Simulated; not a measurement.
# The cost of calculations on C3H7BOS

C3H7BOS (SMILES [BH2-]1[SH+]C2OCC12) has 13 atoms, and is taken here as neutral and with spin multiplicity 1. A run at the CCSD(T)/def2-SVP level (123 basis functions) took 13 s, on 2 threads of an Intel Xeon Platinum 8375C (Ice Lake). Every run below took under a minute.

Neighbour distances include: C–S 2.02 Å, B–S 2.10 Å, C–O 1.38 to 1.48 Å, C–C 1.52 to 1.55 Å. Single points, run with an electronic-structure code. Each one ran with 2 threads of an Intel Xeon Platinum 8375C (Ice Lake).

| Method | Basis | Energy (hartree) | Correlation energy (hartree) | Wall time | Notes |
| --- | --- | --- | --- | --- | --- |
| MP2 | def2-TZVPP (295 functions) | −615.79380 | −1.03243 | 8.7 s | 10 frozen orbitals |
| CCSD(T) | def2-SVP (123 functions) | −615.29500 | −0.91730 | 13 s | 10 frozen orbitals |

No ratio is drawn from the two times, since the runs differ in settings.

Another geometry was used too. Neighbour distances include: C–S 1.91 Å, B–S 2.11 Å, C–O 1.38 to 1.44 Å, C–C 1.52 to 1.54 Å. Single point, run with an electronic-structure code. Settings: def2-SVP (123 functions); no search from other starts. r²SCAN-D4 took 1.9 s on 2 threads of an Intel Xeon Platinum 8375C (Ice Lake). Result: energy −616.28378 hartree, HOMO–LUMO gap 5.46 eV.

The CCSD(T)/def2-SVP run was launched with `dft run input.yaml --threads 2 --pin off --max-ram 5220MiB --events-out events.jsonl --progress --plain --runs-dir runs`.

Times are wall-clock times, each measured once on a host shared with other jobs, which makes it rough. The program was a development build of December 2026, and later builds may differ in speed. Unless noted, its times include a search for a lower state from other starts. Results belong to these settings; their convergence is not shown here.
